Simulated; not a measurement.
# The cost of calculations on CH7BSSi

CH7BSSi has 11 atoms, and is taken here with a charge of −1 and with spin multiplicity 2. A run at the B2GP-PLYP/def2-TZVP level (178 basis functions) needed 8.5 s, on 2 threads of an Arm Neoverse V2.

Neighbour distances include: Si–S 2.23 Å, C–S 1.81 Å, B–S 2.00 Å, B–Si 1.96 Å. Single points, computed with an electronic-structure code. Settings: unrestricted. Each run used 2 threads of an Arm Neoverse V2.
- SVWN5 (cc-pVTZ, 226 functions): 4.9 s; energy −751.64986 hartree
- B2GP-PLYP (def2-TZVP, 178 functions; 12 frozen orbitals; density fitting): 8.5 s; energy −754.41592 hartree

No cost ratio is given, since the runs differ in settings.

The B2GP-PLYP/def2-TZVP run was launched with `dft run in.yaml --threads 2 --pin off --events-out ev --progress --plain --max-ram 4352MiB`.

Times are wall-clock times, each measured once on a shared host, where other jobs can slow it. The times of the program are those of a development build of December 2026. Unless noted, its times include a search for a lower state from other starts. Results belong to these settings; their convergence is not shown here.
